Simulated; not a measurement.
# The cost of calculations on Al2H3O3Cl3

Al2H3O3Cl3 has 11 atoms, and is taken here as neutral and with spin multiplicity 1. A run at the CCSD(T)/def2-TZVP level (268 basis functions) took 5.5 min, on 8 threads of an Arm Neoverse V2. Every run below took under ten minutes.

Neighbour distances include: Al–Cl 2.08 to 2.77 Å, Al–Al 2.83 Å, Al–O 1.69 to 1.74 Å, Cl–H 1.33 Å. The geometry comes from a search for a transition state. Single points, run with an electronic-structure code. Hardware for each run: 8 threads of an Arm Neoverse V2.

| Method | Basis | Energy (hartree) | Dipole (D) | Wall time | Notes |
| --- | --- | --- | --- | --- | --- |
| LDA | def2-TZVPP | −2085.34259 | 1.03 | 2.2 s | also forces |
| PBE-D4 | def2-TZVPP | −2092.43796 | 1.07 | 3.2 s | also forces |
| B97M-V | def2-TZVPP | −2092.96014 | 1.13 | 13 s | also forces |
| r²SCAN-D4 | def2-TZVPP | −2093.26577 | 1.10 | 6.5 s | also forces |
| B3LYP-D4 | def2-TZVPP | −2093.61014 | 1.08 | 7.5 s | also forces |
| PBE0-D4 | def2-TZVPP | −2092.59057 | 1.09 | 7.5 s | also forces |
| ωB97M-V | def2-TZVPP | −2093.35499 | 1.11 | 16 s | also forces |
| PBE-QIDH | def2-TZVPP | −2092.13561 | – | 8.6 s |  |
| MP2 | def2-TZVPP | −2090.68830 | – | 5.7 s |  |
| CCSD(T) | def2-TZVP (268 functions) | −2090.77265 | – | 5.5 min |  |

On like hardware and at like settings, r²SCAN-D4/def2-TZVPP took about 2.0 times as long as PBE-D4/def2-TZVPP, and ωB97M-V/def2-TZVPP about 4.9 times. No ratio to PBE-D4/def2-TZVPP is drawn for PBE-QIDH/def2-TZVPP, MP2/def2-TZVPP or CCSD(T)/def2-TZVP, since the runs differ in settings.

The CCSD(T)/def2-TZVP run was launched with `dft run input.yaml --threads 8 --pin off --max-ram 18432MiB --backend cpu --events-out ev --progress --plain --runs-dir out`.

Each time is the wall time of a single run on a shared host, where other jobs can slow it. The program was a development build of December 2026, and later builds may differ in speed. Unless noted, its times include a search for a lower state from other starts. The results hold for the settings shown, and need not be converged.
